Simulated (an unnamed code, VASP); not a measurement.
# CsLaS2: PBEsol and r²SCAN

The system is a crystal of composition CsLaS2. A relaxation of cell and atoms at the r²SCAN+rVV10 level (4 atoms, 6×6×4 k mesh) took 27 min in VASP, with 1 MPI rank on an AMD EPYC (Zen 5).

Starting cell: 4 atoms, space group P4/mmm, edges of 4.465, 4.465 and 6.123 Å, angles of 90°, 30.52 Å³ per atom. Relaxation of cell and atoms, run with VASP 6.6.1. Settings: plane waves to 550 eV with PAW (Cs_sv, La, S); a 6×6×4 k mesh; no spin polarisation. r²SCAN+rVV10 took 27 min with 1 MPI rank on an AMD EPYC (Zen 5). Result: relaxed volume 31.61 Å³/atom, gap 0.26 eV.

The time of r²SCAN+rVV10 includes a first relaxation with PBE, which took 2.8 min.

Starting cell: 4 atoms, space group P4/mmm, edges of 4.621, 4.621 and 6.164 Å, angles of 90°, 32.91 Å³ per atom. Relaxation of cell and atoms, run with the unnamed code. Further output: fields on a grid. Settings: plane waves to 420 eV with PAW; a 4×4×4 k mesh; no spin polarisation; PBEsol. Result: relaxed volume 30.52 Å³/atom, no gap.

Each step of the r²SCAN+rVV10 run was launched with `mpirun -np 1 vasp_std > vasp.out`.

Times are wall-clock times, each measured once on a host shared with other jobs, which makes it rough. The unnamed code was a development build of December 2026. Gaps are read on the k mesh, which can miss the band edges. Results belong to these settings; their convergence is not shown here.
